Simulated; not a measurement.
# Timings for C2H7MgN: HF, r²SCAN and more

C2H7MgN (SMILES C[CH2][Mg][NH2]) has 11 atoms, and is taken here as neutral and with spin multiplicity 3, which need not be its ground state. A run at the r²SCAN-D4/def2-SVP level (95 basis functions) finished in 3.6 s, on 2 threads of an Arm Neoverse V2.

Neighbour distances include: Mg–N 1.96 Å, Mg–C 2.48 Å, C–C 1.49 Å, N–H 1.02 Å. Single points, computed with an electronic-structure code. Settings: unrestricted. Each one ran with 2 threads of an Arm Neoverse V2.
- r²SCAN-D4 (def2-SVP, 95 functions; no search from other starts): 3.6 s; energy −334.85985 hartree
- HF (STO-3G, 31 functions): 0.14 s; energy −329.55574 hartree

No ratio is drawn from the two times, since the runs differ in settings.

Another geometry was used too. Neighbour distances include: Mg–N 1.89 Å, Mg–C 2.10 Å, C–C 1.53 Å, N–H 1.01 Å. Single point with forces, computed with an electronic-structure code. Settings: STO-3G (31 functions); unrestricted. B3LYP5 took 3.8 s on 4 threads of an Arm Neoverse V2. Result: energy −330.69788 hartree, dipole 3.84 D.

The r²SCAN-D4/def2-SVP run was launched with `dft run input.yaml --threads 2 --pin off --max-ram 5220MiB --events-out events.jsonl --progress --plain --runs-dir runs`.

Times are wall-clock times, each measured once on a shared host, where other jobs can slow it. The times of the program are those of a development build of December 2026. Unless noted, its times include a search for a lower state from other starts. The results hold for the settings shown, and need not be converged.
